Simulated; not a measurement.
# BaCa2I6: results and run times by method

The system is a crystal of composition BaCa2I6. A run at the r²SCAN level (18 atoms, 4×4×4 k mesh) took 4.3 min, on 4 threads of an Arm Neoverse N1. Every run below took under five minutes.

Cell: 18 atoms, space group C2/c, edges of 7.683, 8.733 and 13.136 Å, angles of 93.7°, 107° and 90°, 46.72 Å³ per atom. Single points with forces, stress, Bader charges and fields on a grid, computed with an electronic-structure code. Settings: plane waves to 500 eV with PAW; a 4×4×4 k mesh; no spin polarisation. Hardware for each run: 4 threads of an Arm Neoverse N1.
- PBE: 3.7 min; gap 3.64 eV, pressure 0.0 GPa, largest force 0.051 eV/Å
- r²SCAN: 4.3 min; gap 4.20 eV, pressure −0.3 GPa, largest force 0.057 eV/Å

No cost ratio is given, since the runs differ in settings. From PBE to r²SCAN the gap goes from 3.64 to 4.20 eV.

The r²SCAN run was launched with `dft run input.yaml --threads 4 --pin off --max-ram 8192MiB --backend cpu --events-out ev --progress --plain --runs-dir out`.

Times are wall-clock times, each measured once on a shared host, where other jobs can slow it. The program was a development build of December 2026, and later builds may differ in speed. Gaps are read on the k mesh, which can miss the band edges. The results hold for the settings shown, and need not be converged.
